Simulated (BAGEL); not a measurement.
# The cost of calculations on C3H3PS

C3H3PS (SMILES c1cscp1) has 8 atoms, and is taken here as neutral and with spin multiplicity 1. A run at the B3LYP/def2-SVP level (93 basis functions) needed 11 s in BAGEL, on 1 thread of an Intel Xeon at 2.6 GHz (Ice Lake). Every run below took under a minute.

Neighbour distances: C–S 1.71 Å, C–P 1.70 to 1.77 Å, C–C 1.35 Å, C–H 1.08 Å. Single points, computed with BAGEL 1.2.2. Settings: def2-SVP (93 functions); density fitting with qzvpp-jkfit. Hardware for each run: 1 thread of an Intel Xeon at 2.6 GHz (Ice Lake).

| Method | Energy (hartree) | HOMO–LUMO gap (eV) | Dipole (D) | Wall time |
| --- | --- | --- | --- | --- |
| HF | −853.26610 | 11.00 | 1.22 | 2.2 s |
| B3LYP | −855.36305 | 5.36 | 1.25 | 11 s |
| PBE0 | −854.92771 | 5.75 | 1.29 | 10 s |

No ratio to HF is drawn for B3LYP or PBE0, because of a very short run.

The B3LYP run was launched with `BAGEL_NUM_THREADS=1 BAGEL calc.json > calc.out`.

Each time is the wall time of a single run on a shared host, where other jobs can slow it. The results hold for the settings shown, and need not be converged.
